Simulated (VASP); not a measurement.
# BeH2 at 2 levels of theory: results, times and hardware

The system is a crystal of composition BeH2. A run at the r²SCAN level (9 atoms, 6×6×6 k mesh) took 5.6 min in VASP, with 1 MPI rank on an Intel Xeon. Every run below took under ten minutes.

Cell: 9 atoms, space group Cmmm, edges of 5.862, 5.862 and 4.407 Å, angles of 90°, 90° and 133.4°, 12.22 Å³ per atom. Single points with forces and stress, computed with VASP 6.6.1. Settings: a 6×6×6 k mesh; no spin polarisation. Each one ran with 1 MPI rank on an Intel Xeon.
- PBE (plane waves to 520 eV with PAW (Be, H)): 87 s; gap 2.52 eV, pressure 0.0 GPa, largest force 0.004 eV/Å
- r²SCAN (plane waves to 660 eV with PAW (Be, H); also fields on a grid): 5.6 min; gap 2.86 eV, pressure −0.4 GPa, largest force 0.016 eV/Å

No ratio is drawn from the two times, since the runs differ in settings. The time of r²SCAN includes a first step with PBE, which took 92 s.

Each step of the r²SCAN run was launched with `mpirun -np 1 vasp_std > vasp.out`.

Each time is the wall time of a single run on a host shared with other jobs, which makes it rough. Gaps are read on the k mesh, which can miss the band edges. The results hold for the settings shown, and need not be converged.
